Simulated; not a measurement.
What PBE and PBE0 cost for C4HIrO4

C4HIrO4 has 10 atoms, and is taken here with a charge of −1 and with spin multiplicity 2. A run at the PBE0-D4/def2-TZVPD level (360 basis functions) needed 2.4 min, on 4 threads of an Intel Xeon Platinum 8259CL (Cascade Lake).

Neighbour distances: Ir–C 1.95 to 1.98 Å, C–O 1.15 to 1.16 Å, Ir–H 1.64 Å. Single points, computed with an electronic-structure code. Settings: def2-TZVPD (360 functions); unrestricted; no search from other starts; core potential. Hardware for each run: 4 threads of an Intel Xeon Platinum 8259CL (Cascade Lake).

Method     Energy (hartree)  Wall time  Notes
PBE-D4     −558.18615        46 s       started from an earlier run
r²SCAN-D4  −558.42601        74 s       started from an earlier run
PBE0-D4    −558.07476        2.4 min

No ratio to PBE-D4 is drawn for r²SCAN-D4 or PBE0-D4, because of different settings or a start from an earlier run. The highest filled level lies above zero in at least one run, where the extra charge is then held only by the finite basis.

The PBE0-D4 run was launched with:
    dft run in.yaml --threads 4 --pin off --events-out ev --progress --plain --max-ram 8704MiB

Each time is the wall time of a single run on a shared host, where other jobs can slow it. The program was a development build of December 2026, and later builds may differ in speed. The results hold for the settings shown, and need not be converged.
